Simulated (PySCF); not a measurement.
# C6H8O: results and run times by method

C6H8O (SMILES C=CC1CC=CO1) has 15 atoms, and is taken here as neutral and with spin multiplicity 1. A run at the B3LYP/def2-SVP level (138 basis functions) needed 8.0 s in PySCF, on 1 thread of an Arm Neoverse V1. Every run below took under a minute.

Neighbour distances: C–O 1.36 to 1.43 Å, C–C 1.32 to 1.55 Å, C–H 1.07 to 1.10 Å. NMR calculation, computed with PySCF 2.14.0 (with in-house routines). Settings: pcSseg-1 (159 functions); density fitting; continuum solvent, methanol. B97-2 took 17 s on 1 thread of an Arm Neoverse V1. Result: mean C shielding 80.7 ppm, mean H shielding 26.79 ppm, HOMO–LUMO gap 6.35 eV.

The geometry is the same as above. Single point, computed with PySCF 2.14.0 (with in-house routines). Settings: def2-SVP (138 functions); density fitting; continuum solvent, methanol. B3LYP took 8.0 s on 1 thread of an Arm Neoverse V1. Result: energy −308.39645 hartree, HOMO–LUMO gap 6.25 eV, dipole 1.61 D.

Each time is the wall time of a single run on a shared host, where other jobs can slow it. The results hold for the settings shown, and need not be converged.
